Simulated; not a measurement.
# What PBE and r²SCAN cost for Be2La

The system is a crystal of composition Be2La. A run at the r²SCAN level (6 atoms, 10×10×10 k mesh) took 36 s, on 1 thread of an Intel Xeon at 2.7 GHz. Every run below took under five minutes.

Starting cell: 6 atoms, space group I4_1/amd, edges of 7.328 Å, angles of 147.1°, 147.1° and 47.2°, 19.30 Å³ per atom. Relaxation of cell and atoms, computed with an electronic-structure code. Further output: fields on a grid. Settings: plane waves to 420 eV with PAW; a 10×10×10 k mesh; no spin polarisation. PBE took 2.1 min on 1 thread of an Intel Xeon at 2.7 GHz. Result: relaxed volume 19.35 Å³/atom, no gap.

Another cell: 6 atoms, space group I4_1/amd, edges of 7.434 Å, angles of 147.8°, 147.8° and 46.1°, 19.35 Å³ per atom. Single point with forces and stress, computed with an electronic-structure code. Settings: plane waves to 500 eV with PAW; a 10×10×10 k mesh; no spin polarisation. r²SCAN took 36 s on 1 thread of an Intel Xeon at 2.7 GHz. Result: no gap, pressure 1.1 GPa.

The r²SCAN run was launched with `dft run input.yaml --threads 1 --pin off --max-ram 2560MiB --backend cpu --events-out ev --progress --plain --runs-dir out`.

Each time is the wall time of a single run on a shared host, where other jobs can slow it. The times of the program are those of a development build of December 2026. Results belong to these settings; their convergence is not shown here.
